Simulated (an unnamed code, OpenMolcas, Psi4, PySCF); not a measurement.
# CaF: results and run times by method

CaF has 2 atoms, and is taken here with a charge of +1 and with spin multiplicity 1. A run at the CCSD(T)/def2-TZVPP level (67 basis functions) took 2.0 s in the unnamed code, on 1 thread of an Arm Neoverse V2.

Neighbour distances: Ca–F 1.95 Å. Single points, run with the unnamed code. Each run used 1 thread of an Arm Neoverse V2.

| Method | Basis | Energy (hartree) | Correlation energy (hartree) | HOMO–LUMO gap (eV) | Wall time | Notes |
| --- | --- | --- | --- | --- | --- | --- |
| PBE | def2-TZVPP (67 functions) | −776.99990 | – | 5.01 | 1.9 s |  |
| revPBE | def2-TZVPP (67 functions) | −777.18150 | – | 4.86 | 1.9 s |  |
| r²SCAN | def2-TZVPP (67 functions) | −777.24028 | – | 6.23 | 3.9 s |  |
| HF | def2-TZVPP (67 functions) | −776.10005 | – | 13.72 | 0.76 s |  |
| B3LYP | def2-TZVPP (67 functions) | −777.32944 | – | 6.66 | 2.2 s |  |
| HSE06 | def2-TZVPP (67 functions) | −777.02733 | – | 6.60 | 2.4 s |  |
| PBE0 | def2-TZVPP (67 functions) | −777.03962 | – | 7.35 | 2.2 s |  |
| PBE-QIDH | def2-TZVPP (67 functions) | −776.92630 | – | – | 3.3 s | 6 frozen orbitals |
| MP2 | def2-TZVPP (67 functions) | −776.54504 | −0.44499 | – | 0.82 s | 6 frozen orbitals |
| RPA@PBE | def2-TZVPP (67 functions) | −776.74060 | −0.67661 | – | 3.6 s | 6 frozen orbitals |
| CCSD(T) | def2-TZVPP (67 functions) | −776.56823 | −0.46818 | – | 2.0 s | 6 frozen orbitals |
| CCSDT | STO-3G (18 functions) | −767.83607 | −0.07579 | – | 0.36 s | 6 frozen orbitals |
| CCSDT(Q) | STO-3G (18 functions) | −767.85535 | −0.09507 | – | 0.58 s | 6 frozen orbitals |
| CCSDTQ | STO-3G (18 functions) | −767.84036 | −0.08008 | – | 8.7 s | 6 frozen orbitals |
| full CI | STO-3G (18 functions) | −767.84025 | – | – | 0.76 s | 6 frozen orbitals |

With matching settings and hardware, PBE0/def2-TZVPP took about 1.1 times as long as PBE/def2-TZVPP, PBE-QIDH/def2-TZVPP about 1.7 times and RPA@PBE/def2-TZVPP about 1.9 times. No ratio to PBE/def2-TZVPP is drawn for some of the others, because of different settings or a very short run. MP2/def2-TZVPP gives 95 % of the correlation energy of CCSD(T)/def2-TZVPP. The T1 diagnostic reaches 0.064, so coupled cluster is less dependable here than usual.

The geometry is the same as above. Single points, computed with Psi4 1.11. Settings: def2-TZVPP (67 functions).

| Method | Energy (hartree) | Correlation energy (hartree) | HOMO–LUMO gap (eV) | Hardware | Notes |
| --- | --- | --- | --- | --- | --- |
| PBE | −776.99990 | – | 5.01 | 1 thread, Intel Xeon at 2.5 GHz (Skylake/Cascade Lake) | also forces |
| r²SCAN | −777.24054 | – | 6.23 | 1 thread, Intel Xeon Platinum 8259CL (Cascade Lake) |  |
| HF | −776.10005 | – | 13.72 | 1 thread, Intel Xeon at 2.5 GHz (Skylake/Cascade Lake) | also forces |
| HSE06 | −777.07036 | – | 6.60 | 1 thread, Intel Xeon at 2.5 GHz (Skylake/Cascade Lake) | also forces |
| B2PLYP | −777.11255 | – | – | 1 thread, Intel Xeon at 2.5 GHz (Skylake/Cascade Lake) | 6 frozen orbitals; density fitting for correlation |
| MP2 | −776.54504 | −0.44499 | – | 1 thread, Intel Xeon at 2.5 GHz (Skylake/Cascade Lake) | 6 frozen orbitals |
| MP3 | −776.55237 | −0.45232 | – | 1 thread, Intel Xeon at 2.5 GHz (Skylake/Cascade Lake) | 6 frozen orbitals |
| CCSD(T) | −776.56823 | −0.46818 | – | 1 thread, Intel Xeon at 2.5 GHz (Skylake/Cascade Lake) | 6 frozen orbitals |

No ratio to PBE is drawn for the higher levels, since the runs differ in hardware or settings. MP2 gives 95 % of the correlation energy of CCSD(T). A busy host probably lengthened the run of CCSD(T).

The geometry is the same as above. Single points, computed with PySCF 2.14.0. Settings: STO-3G (18 functions). Hardware for each run: 1 thread of an Arm Neoverse V1.

| Method | Energy (hartree) | Correlation energy (hartree) | HOMO–LUMO gap (eV) | Notes |
| --- | --- | --- | --- | --- |
| PBE | −768.53795 | – | 1.49 |  |
| r²SCAN | −768.82076 | – | 1.80 |  |
| HF | −767.76028 | – | 8.95 |  |
| PBE0 | −768.61504 | – | 3.42 |  |
| B2PLYP | −768.57916 | – | – | 6 frozen orbitals |
| MP2 | −767.81723 | −0.05695 | – | 6 frozen orbitals |
| CISD | −767.82367 | −0.06339 | – | 6 frozen orbitals |
| CCSD(T) | −767.84453 | −0.08425 | – | 6 frozen orbitals |
| CCSDT(Q) | −767.85535 | −0.09507 | – | 6 frozen orbitals |

No ratio to PBE is drawn for the higher levels, because of a very short run. CCSDT(Q) lies 10.82 millihartree below CCSD(T). The T1 diagnostic reaches 0.064, so coupled cluster is less dependable here than usual.

The geometry is the same as above. Single points, run with OpenMolcas 26.06. Settings: def2-TZVPP (67 functions). Hardware for each run: 1 thread of an Arm Neoverse V1.

| Method | Energy (hartree) | Correlation energy (hartree) | HOMO–LUMO gap (eV) | Notes |
| --- | --- | --- | --- | --- |
| PBE | −776.99990 | – | 5.01 |  |
| r²SCAN | −777.24019 | – | 6.23 |  |
| HF | −776.10005 | – | 13.72 |  |
| B3LYP | −777.32944 | – | 6.66 |  |
| B2PLYP | −777.11251 | – | – | 6 frozen orbitals |
| MP2 | −776.54504 | −0.44499 | – | 6 frozen orbitals |
| CCSD(T) | −776.56823 | −0.46818 | – | 6 frozen orbitals |

MP2 gives 95 % of the correlation energy of CCSD(T).

The CCSD(T)/def2-TZVPP (unnamed code) run was launched with `dft run run.yaml --threads 1 --pin off --max-ram 3480MiB --events-out events.jsonl --progress --plain --runs-dir runs`.

Times are wall-clock times, each measured once on a host shared with other jobs, which makes it rough. The times of the unnamed code are those of a development build of December 2026. Unless noted, its times include a search for a lower state from other starts. Results belong to these settings; their convergence is not shown here.
